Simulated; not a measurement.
# How long does r²SCAN take for CH2MgOSi?

CH2MgOSi has 6 atoms, and is taken here as neutral and with spin multiplicity 1. A run at the r²SCAN-D4/def2-SVP level (74 basis functions) took 1.4 s, on 2 threads of an Arm Neoverse V1. Every run below took under ten seconds.

Neighbour distances include: Mg–Si 2.71 Å, Si–O 1.51 Å, Si–C 1.77 Å, Mg–C 2.12 Å. Single points, computed with an electronic-structure code. Each one ran with 2 threads of an Arm Neoverse V1.
- r²SCAN-D4 (def2-SVP, 74 functions; no search from other starts): 1.4 s; energy −603.65363 hartree
- HF (STO-3G, 30 functions): 0.12 s; energy −594.90403 hartree

No ratio is drawn from the two times, since the runs differ in settings.

The r²SCAN-D4/def2-SVP run was launched with `dft run input.yaml --threads 2 --pin off --max-ram 4350MiB --events-out events.jsonl --progress --plain --runs-dir runs`.

Times are wall-clock times, each measured once on a shared host, where other jobs can slow it. The times of the program are those of a development build of December 2026. Unless noted, its times include a search for a lower state from other starts. Results belong to these settings; their convergence is not shown here.
